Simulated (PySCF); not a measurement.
# CH7ClGeS3Si2 at 2 levels of theory: results, times and hardware

CH7ClGeS3Si2 (SMILES C[SiH]1[S][GeH2][S][SiH](Cl)S1) has 15 atoms, and is taken here as neutral and with spin multiplicity 1. An NMR calculation at the PBE0/6-31G* level (168 basis functions) took 88 s in PySCF, on 1 thread of an AMD EPYC. Every run below took under five minutes.

Neighbour distances include: Ge–S 2.21 to 2.23 Å, Si–Cl 2.00 Å, Si–S 2.15 to 2.18 Å, Si–C 1.89 Å. NMR calculation, computed with PySCF 2.14.0 (with in-house routines). Settings: 6-31G* (168 functions); density fitting. PBE0 took 88 s on 1 thread of an AMD EPYC. Result: mean C shielding 186.1 ppm, mean H shielding 28.66 ppm, HOMO–LUMO gap 6.36 eV.

Another geometry was used too. Neighbour distances include: Ge–S 2.19 Å, Si–Cl 2.01 Å, Si–S 2.09 to 2.11 Å, Si–C 1.92 Å. Single point, computed with PySCF 2.14.0 (with in-house routines). Settings: pcseg-1 (184 functions); density fitting. M06-2X took 57 s on 1 thread of an AMD EPYC. Result: energy −4352.83837 hartree, HOMO–LUMO gap 8.61 eV, dipole 3.06 D.

Each time is the wall time of a single run on a shared host, where other jobs can slow it. Results belong to these settings; their convergence is not shown here.
